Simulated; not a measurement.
# C2H12N2Si2 at 2 levels of theory: results, times and hardware

C2H12N2Si2 (SMILES CN[SiH2]N[SiH2]C) has 18 atoms, and is taken here as neutral and with spin multiplicity 3, which need not be its ground state. A run at the PBE0/def2-SVPD level (224 basis functions) finished in 41 s, on 4 threads of an Arm Neoverse V2.

Neighbour distances include: Si–N 1.73 to 1.75 Å, Si–C 1.87 Å, C–N 1.44 Å, Si–H 1.50 Å. Single point, computed with an electronic-structure code. Settings: def2-SVPD (224 functions); unrestricted. PBE0 took 41 s on 4 threads of an Arm Neoverse V2. Result: energy −771.00518 hartree.

Another geometry was used too. Neighbour distances include: Si–N 1.72 to 1.73 Å, Si–C 1.89 Å, C–N 1.44 Å, Si–H 1.47 Å. Single point, computed with an electronic-structure code. Settings: def2-SVP (152 functions); unrestricted; no search from other starts. r²SCAN-D4 took 4.8 s on 4 threads of an Arm Neoverse V2. Result: energy −771.28225 hartree.

The PBE0/def2-SVPD run was launched with `dft run input.yaml --threads 4 --pin off --max-ram 7830MiB --events-out events.jsonl --progress --plain --runs-dir runs`.

Each time is the wall time of a single run on a shared host, where other jobs can slow it. The program was a development build of December 2026, and later builds may differ in speed. Unless noted, its times include a search for a lower state from other starts. Results belong to these settings; their convergence is not shown here.
